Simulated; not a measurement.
# C5H4ClNSe at 2 levels of theory: results, times and hardware

C5H4ClNSe (SMILES C=C(Cl)c1cnc[se]1) has 12 atoms, and is taken here as neutral and with spin multiplicity 1. A run at the r²SCAN-D4/def2-SVP level (154 basis functions) took 2.5 s, on 4 threads of an Arm Neoverse V1.

Neighbour distances include: C–Se 1.88 Å, C–Cl 1.74 Å, C–N 1.28 to 1.35 Å, C–C 1.33 to 1.44 Å. Single points, computed with an electronic-structure code. Hardware for each run: 4 threads of an Arm Neoverse V1.

| Method | Basis | Energy (hartree) | Wall time | Notes |
| --- | --- | --- | --- | --- |
| r²SCAN-D4 | def2-SVP (154 functions) | −3108.61509 | 2.5 s | no search from other starts |
| HF | STO-3G (61 functions) | −3071.15582 | 0.36 s |  |

No ratio is drawn from the two times, since the runs differ in settings.

The r²SCAN-D4/def2-SVP run was launched with `dft run input.yaml --threads 4 --pin off --max-ram 7830MiB --events-out events.jsonl --progress --plain --runs-dir runs`.

Each time is the wall time of a single run on a shared host, where other jobs can slow it. The program was a development build of December 2026, and later builds may differ in speed. Unless noted, its times include a search for a lower state from other starts. Results belong to these settings; their convergence is not shown here.
